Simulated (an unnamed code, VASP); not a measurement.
What PBE and B3LYP cost for BiTe

The system is a crystal of composition BiTe. A relaxation of cell and atoms at the B3LYP level (2 atoms, 4×4×4 k mesh) took 51 s in the unnamed code, on one NVIDIA H100 GPU and 2 threads of an AMD EPYC 7R13 (Zen 3).

Starting cell: 2 atoms, space group Fm-3m, edges of 4.575 Å, angles of 60°, 33.86 Å³ per atom. Relaxations of cell and atoms, run with the unnamed code. Settings: no spin polarisation.

Method   Basis        k mesh  Relaxed volume (Å³/atom)  Gap (eV)  Wall time  Hardware
PBE      PAW, 420 eV  5×5×5   34.32                     none      2.9 s      2 threads, Arm Neoverse V1
r²SCAN   PAW, 500 eV  7×7×7   33.93                     none      11 s       2 threads, Arm Neoverse V2
HF       PAW, 420 eV  4×4×4   35.17                     none      82 s       1 × NVIDIA H100 + 2 threads, AMD EPYC 7R13 (Zen 3)
B3LYP    PAW, 420 eV  4×4×4   35.25                     none      51 s       1 × NVIDIA H100 + 2 threads, AMD EPYC 7R13 (Zen 3)
HSE06    PAW, 420 eV  4×4×4   33.03                     none      58 s       1 × NVIDIA H100 + 2 threads, AMD EPYC 7R13 (Zen 3)
PBEsol0  PAW, 420 eV  4×4×4   31.94                     none      58 s       1 × NVIDIA H100 + 2 threads, AMD EPYC 7R13 (Zen 3)

No ratio to PBE is drawn for the higher levels, since the runs differ in hardware and settings.

The cell is the same as at the start above. Single points, computed with VASP 6.6.1. Settings: plane waves to 520 eV with PAW (Bi_d, Te); no spin polarisation.

Method  k mesh  Gap (eV)  Pressure (GPa)  Hardware                                                Notes
PBE     8×8×8   none      0.7             1 MPI rank, AMD EPYC 7R13 (Zen 3)
r²SCAN  8×8×8   none      −0.1            1 MPI rank, AMD EPYC 7R13 (Zen 3)
HF      4×4×4   none      −0.5            1 MPI rank, AMD EPYC 7571                               also fields on a grid
PBE0    6×6×6   none      −0.9            4 MPI ranks, Intel Xeon Platinum 8259CL (Cascade Lake)

Each step of the PBE0 run was launched with:
    mpirun -np 4 vasp_std > vasp.out

Times are wall-clock times, each measured once on a shared host, where other jobs can slow it. Other jobs may have used the GPU too. The times of the unnamed code are those of a development build of December 2026. Results belong to these settings; their convergence is not shown here.
